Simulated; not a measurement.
# SrPtGe at 3 levels of theory: results, times and hardware

The system is a crystal of composition SrPtGe. A run at the r²SCAN level (12 atoms, 6×6×6 k mesh) needed 6.8 min, on 2 threads of an Arm Neoverse V2. Every run below took under ten minutes.

Cell: 12 atoms, space group P2_13, edges of 6.681 Å, angles of 90°, 24.85 Å³ per atom. Single points with forces, stress, bands on a path, DOS and populations, computed with an electronic-structure code. Settings: a 6×6×6 k mesh; no spin polarisation. Hardware for each run: 2 threads of an Arm Neoverse V2.

| Method | Basis | Gap (eV) | Pressure (GPa) | Largest force (eV/Å) | Wall time | Notes |
| --- | --- | --- | --- | --- | --- | --- |
| PBE | PAW, 420 eV | none | 0.0 | 0.003 | 4.4 min | also fields on a grid |
| PBEsol | PAW, 420 eV | none | −3.2 | 0.084 | 4.1 min | also fields on a grid |
| r²SCAN | PAW, 500 eV | none | −2.1 | 0.094 | 6.8 min |  |

No ratio to PBE is drawn for r²SCAN, since the runs differ in settings.

The r²SCAN run was launched with `dft run input.yaml --threads 2 --pin off --max-ram 5120MiB --backend cpu --events-out ev --progress --plain --runs-dir out`.

Times are wall-clock times, each measured once on a host shared with other jobs, which makes it rough. The times of the program are those of a development build of December 2026. Results belong to these settings; their convergence is not shown here.
